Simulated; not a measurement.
# SnPH7O at 11 levels of theory: results, times and hardware

SnPH7O has 10 atoms, and is taken here as neutral and with spin multiplicity 1. A run at the CCSD(T)/def2-TZVPP level (221 basis functions) needed 59 s, on 4 threads of an Intel Xeon Platinum 8375C (Ice Lake).

Neighbour distances: Sn–O 1.98 Å, Sn–H 1.70 to 1.71 Å, P–H 1.42 Å, O–H 0.96 Å. No bond of normal length joins SnH4O and PH3, which come within 3.04 Å. The geometry need not be a minimum. Single points, computed with an electronic-structure code. Settings: core potential. Hardware for each run: 4 threads of an Intel Xeon Platinum 8375C (Ice Lake).

| Method | Basis | Energy (hartree) | Correlation energy (hartree) | HOMO–LUMO gap (eV) | Wall time | Notes |
| --- | --- | --- | --- | --- | --- | --- |
| LDA | def2-TZVPP (221 functions) | −632.89235 | – | – | 0.95 s |  |
| PBE-D4 | def2-TZVPP (221 functions) | −634.85211 | – | – | 1.4 s |  |
| B97M-V | def2-TZVPP (221 functions) | −635.00310 | – | – | 6.0 s |  |
| r²SCAN-D4 | def2-TZVPP (221 functions) | −635.11908 | – | – | 2.8 s |  |
| B3LYP-D4 | def2-TZVPP (221 functions) | −635.22041 | – | – | 2.5 s |  |
| PBE0-D4 | def2-TZVPP (221 functions) | −634.89696 | – | 7.05 | 2.2 s |  |
| ωB97M-V | def2-TZVPP (221 functions) | −634.98819 | – | – | 5.5 s |  |
| PBE-QIDH | def2-TZVPP (221 functions) | −634.60218 | – | – | 4.8 s | 10 frozen orbitals |
| MP2 | def2-QZVPP (419 functions) | −634.07362 | −1.00708 | – | 14 s | 10 frozen orbitals |
| RPA@PBE | def2-TZVPP (221 functions) | −634.23187 | −1.23601 | – | 3.7 s | 10 frozen orbitals |
| CCSD(T) | def2-TZVPP (221 functions) | −633.87550 | −0.82526 | – | 59 s | 10 frozen orbitals |

On like hardware and at like settings, PBE-QIDH/def2-TZVPP took about 3.6 times as long as PBE-D4/def2-TZVPP, RPA@PBE/def2-TZVPP about 2.7 times and CCSD(T)/def2-TZVPP about 44 times. No ratio to PBE-D4/def2-TZVPP is drawn for MP2/def2-QZVPP, since the runs differ in settings.

The CCSD(T)/def2-TZVPP run was launched with `dft run in.yaml --threads 4 --pin off --events-out ev --progress --plain --max-ram 9574MiB`.

Times are wall-clock times, each measured once on a host shared with other jobs, which makes it rough. The program was a development build of December 2026, and later builds may differ in speed. Unless noted, its times include a search for a lower state from other starts. The results hold for the settings shown, and need not be converged.
